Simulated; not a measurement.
# InSiH4OF: results and run times by method

InSiH4OF (SMILES F[SiH2][O][InH2]) has 8 atoms, and is taken here as neutral and with spin multiplicity 1. A run at the CCSD(T)/def2-SVP level (92 basis functions) finished in 12 s, on 1 thread of an Intel Xeon Platinum 8259CL (Cascade Lake). Every run below took under a minute.

Neighbour distances include: In–O 2.03 Å, Si–F 1.64 Å, Si–O 1.63 Å, In–H 1.72 Å. Single points, computed with an electronic-structure code. Settings: core potential. Each one ran with 1 thread of an Intel Xeon Platinum 8259CL (Cascade Lake).

| Method | Basis | Energy (hartree) | Correlation energy (hartree) | HOMO–LUMO gap (eV) | Dipole (D) | Wall time | Notes |
| --- | --- | --- | --- | --- | --- | --- | --- |
| PBE0 | def2-TZVPD (215 functions) | −656.99449 | – | 6.39 | 2.83 | 15 s | also forces |
| MP2 | def2-TZVPP (210 functions) | −655.88541 | −0.89996 | – | – | 9.6 s | 11 frozen orbitals |
| CCSD(T) | def2-SVP (92 functions) | −655.24297 | −0.60374 | – | – | 12 s | 11 frozen orbitals |

No ratio to PBE0/def2-TZVPD is drawn for MP2/def2-TZVPP or CCSD(T)/def2-SVP, since the runs differ in settings.

The CCSD(T)/def2-SVP run was launched with `dft run input.yaml --threads 1 --pin off --max-ram 2610MiB --events-out events.jsonl --progress --plain --runs-dir runs`.

Times are wall-clock times, each measured once on a shared host, where other jobs can slow it. The program was a development build of December 2026, and later builds may differ in speed. Unless noted, its times include a search for a lower state from other starts. Results belong to these settings; their convergence is not shown here.
